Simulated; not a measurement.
# Au4Si at 3 levels of theory: results, times and hardware

Au4Si has 5 atoms, and is taken here with a charge of +1 and with spin multiplicity 2. A run at the PBE0-D4/def2-TZVP level (197 basis functions) needed 24 s, on 4 threads of an Intel Xeon Platinum 8259CL (Cascade Lake). Every run below took under a minute.

Neighbour distances: Au–Au 2.81 Å, Au–Si 2.34 to 2.61 Å. Single points, computed with an electronic-structure code. Settings: def2-TZVP (197 functions); unrestricted; no search from other starts; core potential. Each run used 4 threads of an Intel Xeon Platinum 8259CL (Cascade Lake).

| Method | Energy (hartree) | Wall time | Notes |
| --- | --- | --- | --- |
| PBE-D4 | −832.34274 | 8.5 s | started from an earlier run |
| r²SCAN-D4 | −832.51573 | 18 s | started from an earlier run |
| PBE0-D4 | −832.16213 | 24 s |  |

No ratio to PBE-D4 is drawn for r²SCAN-D4 or PBE0-D4, because of different settings or a start from an earlier run.

The PBE0-D4 run was launched with `dft run in.yaml --threads 4 --pin off --events-out ev --progress --plain --max-ram 8704MiB`.

Each time is the wall time of a single run on a host shared with other jobs, which makes it rough. The program was a development build of December 2026, and later builds may differ in speed. The results hold for the settings shown, and need not be converged.
